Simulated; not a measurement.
# The cost of calculations on NaAgCl2

The system is a crystal of composition NaAgCl2. A run at the HSE06 level (4 atoms, 4×4×4 k mesh) took 61 s, on 4 threads of an Arm Neoverse N1.

Cell: 4 atoms, space group P4/mmm, edges of 3.988, 3.988 and 5.626 Å, angles of 90°, 22.37 Å³ per atom. Single points with forces, stress and bands on a path, computed with an electronic-structure code. Settings: no spin polarisation. Each run used 4 threads of an Arm Neoverse N1.

| Method | Basis | k mesh | Gap (eV) | Pressure (GPa) | Wall time | Notes |
| --- | --- | --- | --- | --- | --- | --- |
| PBE | PAW, 420 eV | 6×6×6 | 1.36 | 0.1 | 2.8 s |  |
| r²SCAN | PAW, 500 eV | 6×6×6 | 1.96 | −1.3 | 7.1 s |  |
| HSE06 | PAW, 420 eV | 4×4×4 | 2.89 | −0.2 | 61 s | also fields on a grid |

No ratio to PBE is drawn for r²SCAN or HSE06, since the runs differ in settings.

The HSE06 run was launched with `dft run input.yaml --threads 4 --pin off --max-ram 3686MiB --backend cpu --events-out ev --progress --plain --runs-dir out`.

Each time is the wall time of a single run on a shared host, where other jobs can slow it. The times of the program are those of a development build of December 2026. Gaps are read on the k mesh, which can miss the band edges. The results hold for the settings shown, and need not be converged.
